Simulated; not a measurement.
How long does CCSD(T) take for CH4AlFOS?

CH4AlFOS (SMILES C[O][Al]([F])[SH]) has 9 atoms, and is taken here as neutral and with spin multiplicity 1. A run at the CCSD(T)/def2-QZVPP level (431 basis functions) needed 15 s, on one NVIDIA H100 GPU and 2 threads of an AMD EPYC 7R13 (Zen 3). Every run below took under a minute.

Neighbour distances include: Al–S 2.16 Å, Al–F 1.65 Å, Al–O 1.66 Å, C–O 1.40 Å. Single points, run with an electronic-structure code.

Method     Basis                       Energy (hartree)  Correlation energy (hartree)  HOMO–LUMO gap (eV)  Dipole (D)  Wall time  Hardware                                            Notes
PBE-D4     def2-TZVPP (233 functions)  −855.95171        –                             5.10                0.91        3.4 s      2 threads, AMD EPYC 7R13 (Zen 3)                    also forces
r²SCAN-D4  def2-TZVPP (233 functions)  −856.33484        –                             5.85                0.98        5.5 s      2 threads, AMD EPYC 7R13 (Zen 3)                    also forces
B3LYP-D4   def2-TZVPP (233 functions)  −856.54283        –                             6.66                0.98        6.0 s      2 threads, AMD EPYC 7R13 (Zen 3)                    also forces
PBE0-D4    def2-TZVPP (233 functions)  −856.01278        –                             7.23                –           4.1 s      2 threads, AMD EPYC 7R13 (Zen 3)
ωB97M-V    def2-TZVPP (233 functions)  −856.38321        –                             11.05               1.01        15 s       2 threads, AMD EPYC 7R13 (Zen 3)                    also forces
B2PLYP     def2-TZVPP (233 functions)  −856.11184        –                             –                   –           9.5 s      2 threads, AMD EPYC 7R13 (Zen 3)                    13 frozen orbitals
CCSD(T)    def2-TZVPP (233 functions)  −855.21874        −0.97608                      –                   –           2.5 s      1 × NVIDIA H100 + 2 threads, AMD EPYC 7R13 (Zen 3)  13 frozen orbitals
CCSD(T)    def2-QZVPP (431 functions)  −855.32155        −1.04964                      –                   –           15 s       1 × NVIDIA H100 + 2 threads, AMD EPYC 7R13 (Zen 3)  13 frozen orbitals

No ratio to PBE-D4/def2-TZVPP is drawn for the higher levels, because of different hardware or settings or possibly different loads on the hosts.

Neighbour distances at the start include: Al–S 2.18 Å, Al–F 1.65 Å, Al–O 1.64 Å, C–O 1.40 Å. Geometry optimisation, run with an electronic-structure code. Settings: def2-TZVP (191 functions). PBE0-D4 took 38 s on one NVIDIA H100 GPU and 2 threads of an AMD EPYC 7R13 (Zen 3). Result: energy −856.01095 hartree, dipole 0.96 D.

The CCSD(T)/def2-QZVPP run was launched with:
    dft run in.yaml --threads 2 --pin off --events-out ev --progress --plain --max-ram 22528MiB --backend cuda --devices 0, --max-vram 18GiB

Times are wall-clock times, each measured once on a host shared with other jobs, which makes it rough. Other jobs may have used the GPU too. The program was a development build of December 2026, and later builds may differ in speed. Unless noted, its times include a search for a lower state from other starts. Results belong to these settings; their convergence is not shown here.
